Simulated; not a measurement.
# The cost of calculations on C2H3Si2

C2H3Si2 has 7 atoms, and is taken here with a charge of −1 and with spin multiplicity 1. A run at the r²SCAN-D4/def2-SVPD level (112 basis functions) needed 4.5 s, on 2 threads of an Intel Xeon at 2.5 GHz (Skylake/Cascade Lake).

Neighbour distances include: Si–Si 2.18 Å, Si–C 1.86 Å, C–C 1.20 Å, Si–H 1.54 Å. Single points, run with an electronic-structure code. Each run used 2 threads of an Intel Xeon at 2.5 GHz (Skylake/Cascade Lake).

| Method | Basis | Energy (hartree) | Wall time | Notes |
| --- | --- | --- | --- | --- |
| r²SCAN-D4 | def2-SVPD (112 functions) | −656.52816 | 4.5 s | no search from other starts |
| HF | STO-3G (31 functions) | −647.34706 | 0.72 s |  |

No ratio is drawn from the two times, since the runs differ in settings.

The r²SCAN-D4/def2-SVPD run was launched with `dft run input.yaml --threads 2 --pin off --max-ram 4350MiB --events-out events.jsonl --progress --plain --runs-dir runs`.

Times are wall-clock times, each measured once on a shared host, where other jobs can slow it. The program was a development build of December 2026, and later builds may differ in speed. Unless noted, its times include a search for a lower state from other starts. Results belong to these settings; their convergence is not shown here.
